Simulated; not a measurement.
# The cost of calculations on Al3P4

Al3P4 has 7 atoms, and is taken here as neutral and with spin multiplicity 2. A run at the CCSD(T)/def2-SVPD level (168 basis functions) finished in 2.3 min, on 4 threads of an Arm Neoverse N1, building on an earlier run. Every run below took under five minutes.

Neighbour distances: P–P 2.46 Å, Al–P 2.26 to 2.80 Å, Al–Al 2.63 to 3.01 Å. Single points, run with an electronic-structure code. Settings: unrestricted; no search from other starts. Each run used 4 threads of an Arm Neoverse N1.

| Method | Basis | Energy (hartree) | Correlation energy (hartree) | Wall time | Notes |
| --- | --- | --- | --- | --- | --- |
| PBE-D4 | def2-TZVPD (301 functions) | −2091.85415 | – | 23 s | started from an earlier run |
| r²SCAN-D4 | def2-TZVPD (301 functions) | −2092.67618 | – | 58 s | started from an earlier run |
| PBE0-D4 | def2-TZVPD (301 functions) | −2092.01088 | – | 46 s |  |
| CCSD(T) | def2-SVPD (168 functions) | −2088.83970 | −0.74236 | 2.3 min | 35 frozen orbitals; started from an earlier run |

No ratio to PBE-D4/def2-TZVPD is drawn for r²SCAN-D4/def2-TZVPD, PBE0-D4/def2-TZVPD or CCSD(T)/def2-SVPD, because of different settings or a start from an earlier run. ⟨S²⟩ of the unrestricted determinant reaches 1.30, against 0.75 for a pure spin state. The T1 diagnostic reaches 0.050, so coupled cluster is less dependable here than usual.

The CCSD(T)/def2-SVPD run was launched with `dft run in.yaml --threads 4 --pin off --events-out ev --progress --plain --max-ram 4787MiB`.

Times are wall-clock times, each measured once on a shared host, where other jobs can slow it. The times of the program are those of a development build of December 2026. The results hold for the settings shown, and need not be converged.
